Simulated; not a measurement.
# Timings for C4H9NSSi: HF and r²SCAN

C4H9NSSi (SMILES CC(C)(C#N)S[SiH3]) has 16 atoms, and is taken here as neutral and with spin multiplicity 1. A run at the r²SCAN-D4/def2-SVP level (151 basis functions) finished in 2.5 s, on 4 threads of an Arm Neoverse V2. Every run below took under ten seconds.

Neighbour distances include: Si–S 2.15 Å, C–S 1.87 Å, C–N 1.14 Å, C–C 1.44 to 1.53 Å. Single points, run with an electronic-structure code. Hardware for each run: 4 threads of an Arm Neoverse V2.

| Method | Basis | Energy (hartree) | Wall time | Notes |
| --- | --- | --- | --- | --- |
| r²SCAN-D4 | def2-SVP (151 functions) | −899.72116 | 2.5 s | no search from other starts |
| HF | STO-3G (52 functions) | −887.39221 | 0.20 s |  |

No cost ratio is given, since the runs differ in settings.

The r²SCAN-D4/def2-SVP run was launched with `dft run input.yaml --threads 4 --pin off --max-ram 7830MiB --events-out events.jsonl --progress --plain --runs-dir runs`.

Each time is the wall time of a single run on a host shared with other jobs, which makes it rough. The program was a development build of December 2026, and later builds may differ in speed. Unless noted, its times include a search for a lower state from other starts. The results hold for the settings shown, and need not be converged.
